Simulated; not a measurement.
# La15YO24 at 3 levels of theory: results, times and hardware

The system is a supercell of composition La15YO24. A run at the HSE06 level (40 atoms, 1×1×1 shifted k mesh) finished in 77 s, on 8 threads of an Intel Xeon Platinum 8488C (Sapphire Rapids), building on an earlier run. Every run below took under five minutes.

Cell: 40 atoms, edges of 7.881, 7.881 and 12.376 Å, angles of 90°, 90° and 120°, 16.64 Å³ per atom. Single points with forces, run with an electronic-structure code. Settings: a 1×1×1 shifted k mesh; no spin polarisation. Each one ran with 8 threads of an Intel Xeon Platinum 8488C (Sapphire Rapids).

| Method | Basis | Gap (eV) | Largest force (eV/Å) | Wall time | Notes |
| --- | --- | --- | --- | --- | --- |
| PBE | PAW (an earlier set), 550 eV | 4.00 | 0.032 | 8.4 s |  |
| r²SCAN | PAW (an earlier set), 500 eV | 4.39 | 0.075 | 9.1 s |  |
| HSE06 | PAW (an earlier set), 420 eV | 5.49 | 0.179 | 77 s | started from an earlier run; also populations and analysis of states |

No ratio to PBE is drawn for r²SCAN or HSE06, since the runs differ in settings.

The HSE06 run was launched with `dft run input.yaml --threads 8 --pin off --max-ram 19783MiB --backend cpu --events-out ev --progress --plain --runs-dir out`.

Times are wall-clock times, each measured once on a shared host, where other jobs can slow it. The program was a development build of December 2026, and later builds may differ in speed. Gaps lie between the cell's highest filled and lowest empty level on the k mesh. The 1×1×1 mesh is coarse, and a denser one would cost more. The results hold for the settings shown, and need not be converged.
